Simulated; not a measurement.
# How long does PBE0 take for C6H4F?

C6H4F has 11 atoms, and is taken here as neutral and with spin multiplicity 2. A run at the PBE0-D4/def2-SVPD level (175 basis functions) needed 3.4 s, on 4 threads of an AMD EPYC 9R14 (Zen 4). Every run below took under a minute.

Neighbour distances: C–F 1.33 Å, C–C 1.37 to 1.40 Å, C–H 1.08 Å. Single points, run with an electronic-structure code. Settings: unrestricted. Each one ran with 4 threads of an AMD EPYC 9R14 (Zen 4).

| Method | Basis | Energy (hartree) | Wall time | Notes |
| --- | --- | --- | --- | --- |
| LDA | def2-TZVPPD | −328.16616 | 3.0 s |  |
| PBE-D4 | def2-TZVPPD | −330.54501 | 5.0 s |  |
| r²SCAN-D4 | def2-TZVPPD | −330.75743 | 9.0 s |  |
| B3LYP-D4 | def2-TZVPPD | −330.94626 | 7.8 s |  |
| PBE0-D4 | def2-SVPD (175 functions) | −330.20857 | 3.4 s |  |
| ωB97M-V | def2-TZVPPD | −330.80931 | 41 s |  |
| B2PLYP | def2-TZVPPD | −330.66843 | 25 s | 7 frozen orbitals |

No ratio to PBE-D4/def2-TZVPPD is drawn for the higher levels, because of different settings or searches for a lower state.

The PBE0-D4/def2-SVPD run was launched with `dft run input.yaml --threads 4 --pin off --max-ram 10240MiB --backend cpu --events-out ev --progress --plain --runs-dir out`.

Times are wall-clock times, each measured once on a host shared with other jobs, which makes it rough. The times of the program are those of a development build of December 2026. Unless noted, its times include a search for a lower state from other starts. The results hold for the settings shown, and need not be converged.
